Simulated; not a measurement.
# CMo at 12 levels of theory: results, times and hardware

CMo has 2 atoms, and is taken here as neutral and with spin multiplicity 5, which need not be its ground state. A run at the CCSD(T)/def2-QZVPP level (138 basis functions) took 32 s, on one NVIDIA H100 GPU and 2 threads of an AMD EPYC 7R13 (Zen 3). Every run below took under a minute.

Neighbour distances: Mo–C 1.65 Å. Single points, computed with an electronic-structure code. Settings: unrestricted; core potential.

| Method | Basis | Energy (hartree) | Correlation energy (hartree) | Dipole (D) | Wall time | Hardware | Notes |
| --- | --- | --- | --- | --- | --- | --- | --- |
| PBE | def2-SVP (45 functions) | −106.02485 | – | – | 2.0 s | 1 thread, Intel Xeon Platinum 8488C (Sapphire Rapids) |  |
| revPBE | def2-SVP (45 functions) | −106.10250 | – | – | 1.9 s | 1 thread, Intel Xeon Platinum 8488C (Sapphire Rapids) |  |
| r²SCAN | def2-SVP (45 functions) | −106.06105 | – | 2.34 | 4.8 s | 1 thread, Intel Xeon Platinum 8488C (Sapphire Rapids) | also forces |
| HF | def2-SVP (45 functions) | −105.18556 | – | – | 2.5 s | 1 thread, Intel Xeon Platinum 8488C (Sapphire Rapids) |  |
| B3LYP | def2-SVP (45 functions) | −106.06258 | – | – | 1.4 s | 1 thread, Intel Xeon Platinum 8488C (Sapphire Rapids) |  |
| PBE0 | def2-SVP (45 functions) | −105.98378 | – | 2.26 | 2.0 s | 1 thread, Intel Xeon Platinum 8488C (Sapphire Rapids) | also forces |
| ωB97M-V | def2-SVP (45 functions) | −105.91941 | – | 2.20 | 8.0 s | 1 thread, Intel Xeon Platinum 8488C (Sapphire Rapids) | also forces |
| B2PLYP | def2-SVP (45 functions) | −105.81362 | – | – | 3.1 s | 1 thread, Intel Xeon Platinum 8488C (Sapphire Rapids) | 5 frozen orbitals |
| MP2 | def2-SVP (45 functions) | −105.38422 | −0.19867 | – | 1.9 s | 1 thread, Intel Xeon Platinum 8488C (Sapphire Rapids) | 5 frozen orbitals |
| RPA@PBE | def2-SVP (45 functions) | −105.54452 | −0.39726 | – | 4.1 s | 1 thread, Intel Xeon Platinum 8488C (Sapphire Rapids) | 5 frozen orbitals |
| CCSD(T) | def2-SVP (45 functions) | −105.43800 | −0.25244 | – | 9.0 s | 1 thread, Intel Xeon Platinum 8488C (Sapphire Rapids) | 5 frozen orbitals; also forces |
| CCSD(T) | def2-QZVPP (138 functions) | −105.58226 | −0.32053 | – | 32 s | 1 × NVIDIA H100 + 2 threads, AMD EPYC 7R13 (Zen 3) | 5 frozen orbitals |
| CCSDT(Q) | def2-SVP (45 functions) | −105.44242 | −0.25687 | – | 26 s | 1 thread, Intel Xeon Platinum 8488C (Sapphire Rapids) | 5 frozen orbitals |

No ratio to PBE/def2-SVP is drawn for the higher levels, because of different hardware or settings or searches for a lower state. ⟨S²⟩ of the unrestricted determinant reaches 6.73, against 6.00 for a pure spin state. CCSDT(Q)/def2-SVP lies 4.42 millihartree below CCSD(T)/def2-SVP. The T1 diagnostic reaches 0.096, so coupled cluster is less dependable here than usual. A busy host probably lengthened the run of HF/def2-SVP.

The CCSD(T)/def2-QZVPP run was launched with `dft run in.yaml --threads 2 --pin off --events-out ev --progress --plain --max-ram 15360MiB --backend cuda --devices 0, --max-vram 18GiB`.

Each time is the wall time of a single run on a host shared with other jobs, which makes it rough. Other jobs may have used the GPU too. The program was a development build of December 2026, and later builds may differ in speed. Unless noted, its times include a search for a lower state from other starts. The results hold for the settings shown, and need not be converged.
